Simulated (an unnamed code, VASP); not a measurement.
# The cost of calculations on AuSnCl5

The system is a crystal of composition AuSnCl5. A relaxation of cell and atoms at the r²SCAN+rVV10 level (7 atoms, 6×6×6 k mesh) finished in 76 s in the unnamed code, on 4 threads of an Arm Neoverse V1.

Starting cell: 7 atoms, space group Immm, edges of 6.775 Å, angles of 136.1°, 107.7° and 88.6°, 28.03 Å³ per atom. Relaxation of cell and atoms, run with the unnamed code. Settings: plane waves to 500 eV with PAW; a 6×6×6 k mesh; no spin polarisation. r²SCAN+rVV10 took 76 s on 4 threads of an Arm Neoverse V1. Result: relaxed volume 28.12 Å³/atom, no gap.

The cell is the same as at the start above. Single point with forces and stress, run with VASP 6.6.1. Settings: plane waves to 500 eV with PAW (Au, Cl, Sn_d); a 6×6×6 k mesh; no spin polarisation; PBEsol. Result: no gap, pressure −0.1 GPa, largest force 0.017 eV/Å.

The r²SCAN+rVV10 run was launched with `dft run input.yaml --threads 4 --pin off --max-ram 4608MiB --backend cpu --events-out ev --progress --plain --runs-dir out`.

Times are wall-clock times, each measured once on a shared host, where other jobs can slow it. The times of the unnamed code are those of a development build of December 2026. The results hold for the settings shown, and need not be converged.
